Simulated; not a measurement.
Mg5Se6 at 6 levels of theory: results, times and hardware

Mg5Se6 has 11 atoms, and is taken here as neutral and with spin multiplicity 1. A run at the MP2/def2-SVP level (282 basis functions) finished in 31 s, on 4 threads of an Arm Neoverse V2, building on an earlier run. Every run below took under a minute.

Neighbour distances: Se–Se 2.47 Å, Mg–Se 2.44 to 2.61 Å, Mg–Mg 3.00 to 3.34 Å. Single points, run with an electronic-structure code. Settings: no search from other starts. Each run used 4 threads of an Arm Neoverse V2.

Method     Basis                     Energy (hartree)  Correlation energy (hartree)  HOMO–LUMO gap (eV)  Dipole (D)  Wall time  Notes
PBE-D4     def2-SVP (282 functions)  −15405.48035      –                             1.72                –           11 s       started from an earlier run
r²SCAN-D4  def2-SVP (282 functions)  −15408.10824      –                             2.28                –           27 s       started from an earlier run
HF         6-31G (227 functions)     −15395.44933      –                             8.01                –           11 s
B3LYP-D4   6-31G (227 functions)     −15408.35228      –                             2.87                –           15 s
PBE0-D4    def2-SVP (282 functions)  −15406.04302      –                             3.40                3.23        27 s       started from an earlier run; also forces
MP2        def2-SVP (282 functions)  −15397.19605      −1.58583                      –                   –           31 s       59 frozen orbitals; started from an earlier run

At the same numerical settings on the same kind of machine, B3LYP-D4/6-31G took about 1.4 times as long as HF/6-31G. No ratio to HF/6-31G is drawn for PBE0-D4/def2-SVP or MP2/def2-SVP, since the runs differ in settings.

The MP2/def2-SVP run was launched with:
    dft run in.yaml --threads 4 --pin off --events-out ev --progress --plain --max-ram 6963MiB

Times are wall-clock times, each measured once on a shared host, where other jobs can slow it. The program was a development build of December 2026, and later builds may differ in speed. The results hold for the settings shown, and need not be converged.
